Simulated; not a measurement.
# What CCSD and r²SCAN cost for C2H4AlN

C2H4AlN (SMILES C#[C][AlH][NH2]) has 8 atoms, and is taken here as neutral and with spin multiplicity 3, which need not be its ground state. A run at the r²SCAN/def2-TZVPP level (191 basis functions) needed 35 s, on 2 threads of an Arm Neoverse V1.

Neighbour distances include: Al–N 1.76 Å, Al–C 1.91 Å, C–C 1.21 Å, Al–H 1.58 Å. Single points, run with an electronic-structure code. Settings: unrestricted. Each run used 2 threads of an Arm Neoverse V1.
- r²SCAN (def2-TZVPP, 191 functions; also forces): 35 s; energy −375.56921 hartree, dipole 2.57 D
- CCSD (6-31G*, 68 functions; 8 frozen orbitals): 72 s; energy −374.70122 hartree, correlation energy −0.45622 hartree

No ratio is drawn from the two times, since the runs differ in settings.

The r²SCAN/def2-TZVPP run was launched with `dft run in.yaml --threads 2 --pin off --events-out ev --progress --plain --max-ram 4352MiB`.

Times are wall-clock times, each measured once on a shared host, where other jobs can slow it. The times of the program are those of a development build of December 2026. Unless noted, its times include a search for a lower state from other starts. The results hold for the settings shown, and need not be converged.
